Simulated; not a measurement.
# What PBE and HSE06 cost for AlSi127C128

The system is a supercell of composition AlSi127C128 with a charge of −1 per cell. A run at the HSE06 level (256 atoms, 1×1×1 k mesh) took 4.4 min, on one NVIDIA H100 GPU and 4 threads of an AMD EPYC 7R13 (Zen 3).

Cell: 256 atoms, edges of 12.312, 10.663 and 20.152 Å, angles of 90°, 10.33 Å³ per atom. Single points with forces, populations and analysis of states, run with an electronic-structure code. Settings: no spin polarisation. Each run used one NVIDIA H100 GPU and 4 threads of an AMD EPYC 7R13 (Zen 3).
- PBE (plane waves to 420 eV with PAW; 1×1×1 shifted mesh; symmetry off): 13 s; gap 2.51 eV, largest force 0.030 eV/Å
- PBEsol (plane waves to 420 eV with PAW; 1×1×1 mesh): 9.9 s; gap 2.00 eV, largest force 0.049 eV/Å
- r²SCAN (plane waves to 500 eV with PAW; 1×1×1 shifted mesh; symmetry off): 22 s; gap 2.89 eV, largest force 0.052 eV/Å
- HSE06 (plane waves to 420 eV with PAW; 1×1×1 mesh): 4.4 min; gap 3.04 eV, largest force 0.066 eV/Å

No ratio to PBE is drawn for r²SCAN or HSE06, since the runs differ in settings. The gap is 1.04 eV wider with HSE06 than with PBEsol.

The HSE06 run was launched with `dft run in.yaml --threads 4 --pin off --max-ram 42750MiB --runs-dir r --events-out ev --progress --plain --backend cuda --devices 0, --max-vram 37GiB`.

Each time is the wall time of a single run on a shared host, where other jobs can slow it. Other jobs may have used the GPU too. The times of the program are those of a development build of December 2026. Gaps lie between the cell's highest filled and lowest empty level on the k mesh. The results hold for the settings shown, and need not be converged.
